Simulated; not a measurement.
# CHAlN: results and run times by method

CHAlN has 4 atoms, and is taken here with a charge of +1 and with spin multiplicity 5, which need not be its ground state. A run at the CCSDT(Q)/cc-pVTZ level (108 basis functions) took 67 s, on one NVIDIA H100 GPU and 2 threads of an AMD EPYC 7R13 (Zen 3).

Neighbour distances: Al–N 1.82 Å, C–N 1.19 Å, Al–H 1.59 Å. Single points, run with an electronic-structure code. Settings: unrestricted.

| Method | Basis | Energy (hartree) | Correlation energy (hartree) | Wall time | Hardware | Notes |
| --- | --- | --- | --- | --- | --- | --- |
| PBE | cc-pVTZ (108 functions) | −335.03611 | – | 11 s | 1 × NVIDIA H100 + 2 threads, AMD EPYC 7R13 (Zen 3) |  |
| r²SCAN | cc-pVTZ (108 functions) | −335.21686 | – | 11 s | 1 × NVIDIA H100 + 2 threads, AMD EPYC 7R13 (Zen 3) |  |
| HF | cc-pVTZ (108 functions) | −334.31676 | – | 11 s | 1 thread, AMD EPYC 7R13 (Zen 3) |  |
| B3LYP | cc-pVTZ (108 functions) | −335.29363 | – | 6.5 s | 1 × NVIDIA H100 + 2 threads, AMD EPYC 7R13 (Zen 3) |  |
| PBE0 | cc-pVTZ (108 functions) | −335.05498 | – | 7.0 s | 1 × NVIDIA H100 + 2 threads, AMD EPYC 7R13 (Zen 3) |  |
| ωB97M-V | cc-pVTZ (108 functions) | −335.21304 | – | 5.5 s | 1 × NVIDIA H100 + 2 threads, AMD EPYC 7R13 (Zen 3) |  |
| B2PLYP | cc-pVTZ (108 functions) | −335.08605 | – | 7.0 s | 1 × NVIDIA H100 + 2 threads, AMD EPYC 7R13 (Zen 3) | 7 frozen orbitals |
| MP2 | cc-pVDZ (51 functions) | −334.48525 | −0.20747 | 3.0 s | 1 thread, Arm Neoverse V1 | 7 frozen orbitals |
| RPA@PBE | cc-pVTZ (108 functions) | −334.83461 | −0.57253 | 9.0 s | 1 × NVIDIA H100 + 2 threads, AMD EPYC 7R13 (Zen 3) | 7 frozen orbitals |
| CCSD(T) | cc-pVTZ (108 functions) | −334.65335 | −0.33962 | 29 s | 1 × NVIDIA H100 + 2 threads, AMD EPYC 7R13 (Zen 3) | 7 frozen orbitals |
| CCSD(T) | def2-QZVPP (214 functions) | −334.68439 | −0.35826 | 10 min | 4 threads, Arm Neoverse V1 | 7 frozen orbitals |
| CCSDT(Q) | cc-pVTZ (108 functions) | −334.65728 | −0.34356 | 67 s | 1 × NVIDIA H100 + 2 threads, AMD EPYC 7R13 (Zen 3) | 7 frozen orbitals |

No ratio to PBE/cc-pVTZ is drawn for the higher levels, because of different hardware or settings or searches for a lower state. Some correlated runs don't start from the lowest Hartree–Fock determinant. ⟨S²⟩ of the unrestricted determinant reaches 6.43, against 6.00 for a pure spin state. CCSDT(Q)/cc-pVTZ lies 3.93 millihartree below CCSD(T)/cc-pVTZ. The T1 diagnostic reaches 0.064, so coupled cluster is less dependable here than usual.

The CCSDT(Q)/cc-pVTZ run was launched with `dft run in.yaml --threads 2 --pin off --events-out ev --progress --plain --max-ram 24576MiB --backend cuda --devices 0, --max-vram 18GiB`.

Times are wall-clock times, each measured once on a shared host, where other jobs can slow it. Other jobs may have used the GPU too. The program was a development build of December 2026, and later builds may differ in speed. Unless noted, its times include a search for a lower state from other starts. The results hold for the settings shown, and need not be converged.
